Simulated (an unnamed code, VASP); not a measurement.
# What PBE and HSE06 cost for Al4Sb3P

The system is a crystal of composition Al4Sb3P. A run at the HSE06 level (8 atoms, 4×4×4 k mesh) finished in 75 s in the unnamed code, on one NVIDIA H100 GPU and 2 threads of an AMD EPYC 7R13 (Zen 3).

Cell: 8 atoms, space group I-42m, edges of 7.335 Å, angles of 131.7°, 131.7° and 70.7°, 26.92 Å³ per atom. Single points with forces, stress and bands on a path, run with the unnamed code. Settings: no spin polarisation.
- PBE (plane waves to 420 eV with PAW; 6×6×6 mesh; also fields on a grid): 21 s on 2 threads of an AMD EPYC 7R13 (Zen 3); gap 1.09 eV, pressure 1.2 GPa, largest force 0.047 eV/Å
- r²SCAN (plane waves to 500 eV with PAW; 6×6×6 mesh): 19 s on 2 threads of an AMD EPYC 7R13 (Zen 3); gap 1.39 eV, pressure 0.0 GPa, largest force 0.003 eV/Å
- HSE06 (plane waves to 420 eV with PAW; 4×4×4 mesh; also fields on a grid): 75 s on one NVIDIA H100 GPU and 2 threads of an AMD EPYC 7R13 (Zen 3); gap 1.67 eV, pressure −0.2 GPa, largest force 0.012 eV/Å
- PBE0 (plane waves to 420 eV with PAW; 4×4×4 mesh): 56 s on one NVIDIA H100 GPU and 2 threads of an AMD EPYC 7R13 (Zen 3); gap 2.30 eV, pressure −0.3 GPa, largest force 0.013 eV/Å

No ratio to PBE is drawn for r²SCAN, HSE06 or PBE0, since the runs differ in hardware or settings.

Starting cell: 8 atoms, space group I-42m, edges of 7.385 Å, angles of 131.7°, 131.7° and 70.7°, 27.48 Å³ per atom. Relaxation of cell and atoms, run with VASP 6.6.1. Settings: plane waves to 550 eV with PAW (Al, P, Sb); a 6×6×6 k mesh; no spin polarisation; r²SCAN. Result: relaxed volume 26.96 Å³/atom, gap 1.37 eV.

r²SCAN includes a first relaxation with PBE.

Each step of the r²SCAN (VASP) run was launched with `mpirun -np 1 vasp_std > vasp.out`.

Times are wall-clock times, each measured once on a shared host, where other jobs can slow it. Other jobs may have used the GPU too. The unnamed code was a development build of December 2026, and later builds may differ in speed. Gaps are read on the k mesh, which can miss the band edges. The results hold for the settings shown, and need not be converged.
